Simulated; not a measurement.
# Timings for SiH5SO: PBE, CCSD(T) and more

SiH5SO (SMILES [OH-].[SiH3]S) has 8 atoms, and is taken here with a charge of −1 and with spin multiplicity 1. A run at the CCSD(T)/aug-pcseg-1 level (122 basis functions) finished in 34 s, on 1 thread of an Intel Xeon at 2.5 GHz (Skylake/Cascade Lake). Every run below took under a minute.

Neighbour distances: Si–S 2.14 Å, S–H 1.34 Å, Si–H 1.48 Å, O–H 0.96 Å. No bond of normal length joins SiH4S and HO, which come within 2.36 Å. Single points, computed with an electronic-structure code. Hardware for each run: 1 thread of an Intel Xeon at 2.5 GHz (Skylake/Cascade Lake).

| Method | Basis | Energy (hartree) | Correlation energy (hartree) | Wall time | Notes |
| --- | --- | --- | --- | --- | --- |
| PBE | def2-SVP (75 functions) | −765.18172 | – | 7.2 s |  |
| revPBE-D4 | def2-SVP (75 functions) | −765.45286 | – | 7.5 s |  |
| B97M-V | def2-SVP (75 functions) | −765.39167 | – | 11 s |  |
| HF | def2-SVP (75 functions) | −763.89750 | – | 1.6 s |  |
| B3LYP-D4 | def2-SVP (75 functions) | −765.64502 | – | 3.9 s |  |
| PBE0 | def2-SVP (75 functions) | −765.24720 | – | 4.2 s |  |
| ωB97M-V | def2-SVP (75 functions) | −765.50521 | – | 15 s |  |
| B2PLYP | def2-SVP (75 functions) | −765.24557 | – | 8.4 s | 11 frozen orbitals |
| MP2 | def2-SVP (75 functions) | −764.33787 | −0.44037 | 2.5 s | 11 frozen orbitals |
| RPA@PBE | def2-SVP (75 functions) | −764.61651 | −0.76712 | 14 s | 11 frozen orbitals |
| CCSD(T) | def2-SVP (75 functions) | −764.39360 | −0.49610 | 9.0 s | 11 frozen orbitals |
| CCSD(T) | aug-pcseg-1 (122 functions) | −764.68719 | −0.53306 | 34 s | 11 frozen orbitals |

At the same numerical settings on the same kind of machine, ωB97M-V/def2-SVP took about 1.4 times as long as B97M-V/def2-SVP. No ratio to B97M-V/def2-SVP is drawn for some of the others, because of different settings, searches for a lower state or possibly different loads on the hosts. MP2/def2-SVP gives 89 % of the correlation energy of CCSD(T)/def2-SVP.

The CCSD(T)/aug-pcseg-1 run was launched with `dft run in.yaml --threads 1 --pin off --max-ram 2610MiB --events-out events.jsonl --progress --plain --runs-dir runs`.

Each time is the wall time of a single run on a shared host, where other jobs can slow it. The program was a development build of December 2026, and later builds may differ in speed. Unless noted, its times include a search for a lower state from other starts. The results hold for the settings shown, and need not be converged.
